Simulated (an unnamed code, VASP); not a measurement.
# What PBE and r²SCAN cost for RuS3

The system is a crystal of composition RuS3. A relaxation of cell and atoms at the r²SCAN level (4 atoms, 12×12×12 k mesh) finished in 20 min in VASP, with 1 MPI rank on an AMD EPYC (Zen 5).

Starting cell: 4 atoms, space group Pm-3m, edges of 3.913 Å, angles of 90°, 14.98 Å³ per atom. Relaxation of cell and atoms, run with VASP 6.6.1. Further output: populations. Settings: plane waves to 550 eV with PAW (Ru_pv, S); a 12×12×12 k mesh; spin-polarised. r²SCAN took 20 min with 1 MPI rank on an AMD EPYC (Zen 5). Result: relaxed volume 14.87 Å³/atom, no gap.

The time of r²SCAN includes a first relaxation with PBE, which took 3.3 min.

Starting cell: 4 atoms, space group Pm-3m, edges of 4.581 Å, angles of 90°, 24.03 Å³ per atom. Relaxation of cell and atoms, computed with the unnamed code. Settings: plane waves to 420 eV with PAW; a 10×10×10 k mesh; no spin polarisation; PBE. Result: relaxed volume 24.83 Å³/atom, no gap.

Each step of the r²SCAN run was launched with `mpirun -np 1 vasp_std > vasp.out`.

Times are wall-clock times, each measured once on a host shared with other jobs, which makes it rough. Results belong to these settings; their convergence is not shown here.
